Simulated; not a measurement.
# Timings for C6H9O: r²SCAN, CCSD(T) and more

C6H9O (SMILES CCC(C)=CC#[O+]) has 16 atoms, and is taken here with a charge of +1 and with spin multiplicity 1. A run at the CCSD(T)/def2-SVP level (143 basis functions) needed 29 s, on 4 threads of an Arm Neoverse V1. Every run below took under a minute.

Neighbour distances: C–O 1.14 Å, C–C 1.37 to 1.55 Å, C–H 1.10 to 1.11 Å. Single points, run with an electronic-structure code. Each run used 4 threads of an Arm Neoverse V1.
- MP2 (def2-TZVPP, 343 functions; 7 frozen orbitals): 8.4 s; energy −308.35671 hartree, correlation energy −1.19119 hartree
- CCSD(T) (def2-SVP, 143 functions; 7 frozen orbitals): 29 s; energy −307.89355 hartree, correlation energy −1.07800 hartree

No cost ratio is given, since the runs differ in settings.

Another geometry was used too. Neighbour distances: C–O 1.13 Å, C–C 1.34 to 1.55 Å, C–H 1.09 Å. Single point, computed with an electronic-structure code. Settings: def2-SVP (143 functions); no search from other starts. r²SCAN-D4 took 1.9 s on 4 threads of an Arm Neoverse V1. Result: energy −308.57823 hartree.

The CCSD(T)/def2-SVP run was launched with `dft run input.yaml --threads 4 --pin off --max-ram 7830MiB --events-out events.jsonl --progress --plain --runs-dir runs`.

Each time is the wall time of a single run on a shared host, where other jobs can slow it. The program was a development build of December 2026, and later builds may differ in speed. Unless noted, its times include a search for a lower state from other starts. Results belong to these settings; their convergence is not shown here.
